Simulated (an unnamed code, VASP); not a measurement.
# Al26H: results and run times by method

The system is a supercell of composition Al26H. A relaxation of the atoms at the r²SCAN level (27 atoms, 4×4×4 k mesh) needed 57 s in the unnamed code, on 4 threads of an Intel Xeon Platinum 8259CL (Cascade Lake).

Starting cell: 27 atoms, edges of 8.467 Å, angles of 60°, 15.90 Å³ per atom. Relaxation of the atoms, computed with the unnamed code. Settings: plane waves to 500 eV with PAW; a 4×4×4 k mesh; no spin polarisation. r²SCAN took 57 s on 4 threads of an Intel Xeon Platinum 8259CL (Cascade Lake). Result: no gap.

Another structure of this composition, at the start: 27 atoms, edges of 8.516 Å, angles of 60°, 16.18 Å³ per atom. Relaxation of the atoms, computed with VASP 6.6.1. Settings: plane waves to 450 eV with PAW (Al, H); a 4×4×4 k mesh; no spin polarisation; PBEsol. Result: no gap.

The r²SCAN run was launched with `dft run input.yaml --threads 4 --pin off --max-ram 14336MiB --backend cpu --events-out ev --progress --plain --runs-dir out`.

Times are wall-clock times, each measured once on a host shared with other jobs, which makes it rough. The times of the unnamed code are those of a development build of December 2026. The results hold for the settings shown, and need not be converged.
